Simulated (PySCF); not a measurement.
# The cost of calculations on C5H10O2S

C5H10O2S (SMILES CCOC1CCS1=O) has 18 atoms, and is taken here as neutral and with spin multiplicity 1. A TDDFT calculation at the PBE0/def2-SVPD level (253 basis functions) finished in 56 s in PySCF, on 1 thread of an Arm Neoverse V1.

Neighbour distances include: S–O 1.46 Å, C–S 1.87 to 1.92 Å, C–O 1.37 to 1.42 Å, C–C 1.52 Å. TDDFT calculation with polarisability and fields on a grid, computed with PySCF 2.14.0 (with in-house routines). Settings: def2-SVPD (253 functions); density fitting. PBE0 (6 singlets and 2 triplets) took 56 s on 1 thread of an Arm Neoverse V1. Result: lowest singlet excitation 4.99 eV, HOMO–LUMO gap 6.40 eV.

Neighbour distances include: S–O 1.46 Å, C–S 1.87 to 1.92 Å, C–O 1.37 to 1.42 Å, C–C 1.52 Å. TDDFT calculation with polarisability, computed with PySCF 2.14.0 (with in-house routines). Settings: 6-311G** (212 functions); density fitting; continuum solvent, cyclohexane. PW91 (1 singlet and 5 triplets) took 44 s on 1 thread of an Arm Neoverse V2. Result: lowest singlet excitation 4.66 eV, HOMO–LUMO gap 4.34 eV.

Each time is the wall time of a single run on a host shared with other jobs, which makes it rough. The results hold for the settings shown, and need not be converged.
